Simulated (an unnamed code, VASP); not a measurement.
# Ni3Si at 6 levels of theory: results, times and hardware

The system is a crystal of composition Ni3Si. A run at the HSE06 level (4 atoms, 4×4×4 k mesh) finished in VASP, with 4 MPI ranks on an Intel Xeon Platinum 8375C (Ice Lake).

Cell: 4 atoms, space group Pm-3m, edges of 3.542 Å, angles of 90°, 11.11 Å³ per atom. Single points with forces and stress, run with the unnamed code.

| Method | Basis | k mesh | Gap (eV) | Pressure (GPa) | Net moment (μB) | Wall time | Hardware | Notes |
| --- | --- | --- | --- | --- | --- | --- | --- | --- |
| PBE | PAW, 420 eV | 12×12×12 | none | −6.0 | – | 4.4 s | 1 thread, Intel Xeon 6975P-C (Granite Rapids) | no spin polarisation; also populations and fields on a grid |
| PBEsol | PAW, 420 eV | 12×12×12 | none | −14.2 | – | 5.7 s | 1 thread, virtual AMD Turin (Zen 5) | no spin polarisation; also populations |
| r²SCAN | PAW, 500 eV | 10×10×10 | none | −13.6 | 0.12 | 37 s | 2 threads, AMD EPYC 7R43 (Zen 3) | spin-polarised; also Bader charges, populations and fields on a grid |
| r²SCANh | PAW, 500 eV | 4×4×4 | none | −15.8 | 0.25 | 98 s | 2 threads, Intel Xeon at 2.5 GHz (Skylake/Cascade Lake) | spin-polarised; also fields on a grid |
| r²SCANh | PAW, 500 eV | 4×4×4 | none | −15.8 | 0.25 | 23 s | 1 × NVIDIA H100 + 2 threads, AMD EPYC 7R13 (Zen 3) | spin-polarised; also fields on a grid |

No ratio to PBE is drawn for r²SCAN, r²SCANh (CPU) or r²SCANh (GPU), since the runs differ in hardware and settings.

The cell is the same as above. Single points with populations, run with VASP 6.6.1. Settings: plane waves to 520 eV with PAW (Ni, Si); a 4×4×4 k mesh; spin-polarised.

| Method | Gap (eV) | Pressure (GPa) | Net moment (μB) | Hardware |
| --- | --- | --- | --- | --- |
| PBEsol | none | −13.8 | 0.00 | 1 MPI rank, Intel Xeon Platinum 8259CL (Cascade Lake) |
| r²SCAN | none | −13.0 | 0.00 | 1 MPI rank, Intel Xeon Platinum 8259CL (Cascade Lake) |
| HF | none | −6.1 | 0.00 | 4 MPI ranks, AMD EPYC 7R13 (Zen 3) |
| HSE06 | none | −12.6 | 0.51 | 4 MPI ranks, Intel Xeon Platinum 8375C (Ice Lake) |

The starting cell is the same as above. Relaxations of cell and atoms, run with the unnamed code. Further output: fields on a grid. Settings: a 10×10×10 k mesh; no spin polarisation.

| Method | Basis | Relaxed volume (Å³/atom) | Gap (eV) | Wall time | Hardware |
| --- | --- | --- | --- | --- | --- |
| PBE | PAW, 420 eV | 10.77 | none | 16 s | 4 threads, Intel Xeon Platinum 8259CL (Cascade Lake) |
| r²SCAN | PAW, 500 eV | 10.39 | none | 13 s | 4 threads, Intel Xeon 6975P-C (Granite Rapids) |

No ratio is drawn from the two times, since the runs differ in hardware and settings.

Each step of the HSE06 run was launched with `mpirun -np 4 vasp_std > vasp.out`.

Times are wall-clock times, each measured once on a shared host, where other jobs can slow it. Other jobs may have used the GPU too. The times of the unnamed code are those of a development build of December 2026. With spin, its times can include a search for a lower state. Some runs may not have reached the lowest state. The results hold for the settings shown, and need not be converged.
